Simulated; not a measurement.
GeNH4 at 6 levels of theory: results, times and hardware

GeNH4 (SMILES [NH-][GeH3]) has 6 atoms, and is taken here with a charge of −1 and with spin multiplicity 1. A run at the CCSD(T)/def2-TZVPPD level (159 basis functions) finished in 16 s, on 2 threads of an Intel Xeon Platinum 8488C (Sapphire Rapids).

Neighbour distances: Ge–N 1.78 Å, Ge–H 1.57 to 1.60 Å, N–H 1.02 Å. Single points, computed with an electronic-structure code. Settings: def2-TZVPPD (159 functions). Hardware for each run: 2 threads of an Intel Xeon Platinum 8488C (Sapphire Rapids).

Method     Energy (hartree)  Correlation energy (hartree)  HOMO–LUMO gap (eV)  Wall time  Notes
PBE-D4     −2133.78330       –                             –                   0.90 s
r²SCAN-D4  −2134.12476       –                             –                   1.6 s
B3LYP-D4   −2134.22687       –                             –                   1.4 s
PBE0-D4    −2133.83665       –                             4.50                1.2 s
ωB97M-V    −2134.01473       –                             –                   3.6 s
CCSD(T)    −2132.66398       −0.54547                      –                   16 s       10 frozen orbitals

With matching settings and hardware, ωB97M-V took about 2.3 times as long as r²SCAN-D4, and CCSD(T) about 10 times. The highest filled level lies above zero in at least one run, where the extra charge is then held only by the finite basis.

The CCSD(T) run was launched with:
    dft run in.yaml --threads 2 --pin off --events-out ev --progress --plain --max-ram 4352MiB

Each time is the wall time of a single run on a host shared with other jobs, which makes it rough. The times of the program are those of a development build of December 2026. Unless noted, its times include a search for a lower state from other starts. The results hold for the settings shown, and need not be converged.
